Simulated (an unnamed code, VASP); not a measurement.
# Ge2Se2 at 3 levels of theory: results, times and hardware

The system is a slab of composition Ge2Se2. A run at the HSE06 level (4 atoms, 4×6×1 k mesh) needed 2.0 min in the unnamed code, on one NVIDIA H100 GPU and 2 threads of an AMD EPYC 7R13 (Zen 3).

Cell: 4 atoms, edges of 4.727, 3.767 and 28.590 Å, angles of 90°. Single points with forces and stress, computed with the unnamed code. Settings: no spin polarisation.

| Method | Basis | k mesh | Gap (eV) | Largest force (eV/Å) | Wall time | Hardware | Notes |
| --- | --- | --- | --- | --- | --- | --- | --- |
| PBE | PAW, 420 eV | 6×8×1 | 1.59 | 0.280 | 13 s | 2 threads, AMD EPYC 7R13 (Zen 3) | also bands on a path |
| r²SCAN | PAW, 500 eV | 4×6×1 | 1.94 | 0.006 | 25 s | 4 threads, Arm Neoverse N1 |  |
| HSE06 | PAW, 420 eV | 4×6×1 | 2.29 | 0.037 | 2.0 min | 1 × NVIDIA H100 + 2 threads, AMD EPYC 7R13 (Zen 3) | also bands on a path |

No ratio to PBE is drawn for r²SCAN or HSE06, since the runs differ in hardware and settings.

The cell is the same as above. Single points with forces and stress, run with VASP 6.6.1. Settings: a 4×6×1 k mesh; no spin polarisation.

| Method | Basis | Gap (eV) | Largest force (eV/Å) | Hardware | Notes |
| --- | --- | --- | --- | --- | --- |
| PBE | PAW (Ge_d, Se), 410 eV | 1.63 | 0.302 | 1 MPI rank, Intel Xeon | also fields on a grid |
| r²SCAN | PAW (Ge_d, Se), 450 eV | 1.94 | 0.016 | 1 MPI rank, Intel Xeon |  |
| HSE06 | PAW (Ge_d, Se), 410 eV | 2.29 | 0.037 | 1 MPI rank, AMD EPYC (Zen 5) | also fields on a grid |

The gap is 0.66 eV wider with HSE06 than with PBE.

Each step of the HSE06 (VASP) run was launched with `mpirun -np 1 vasp_std > vasp.out`.

Times are wall-clock times, each measured once on a shared host, where other jobs can slow it. Other jobs may have used the GPU too. The unnamed code was a development build of December 2026, and later builds may differ in speed. Gaps lie between the cell's highest filled and lowest empty level on the k mesh. Results belong to these settings; their convergence is not shown here.
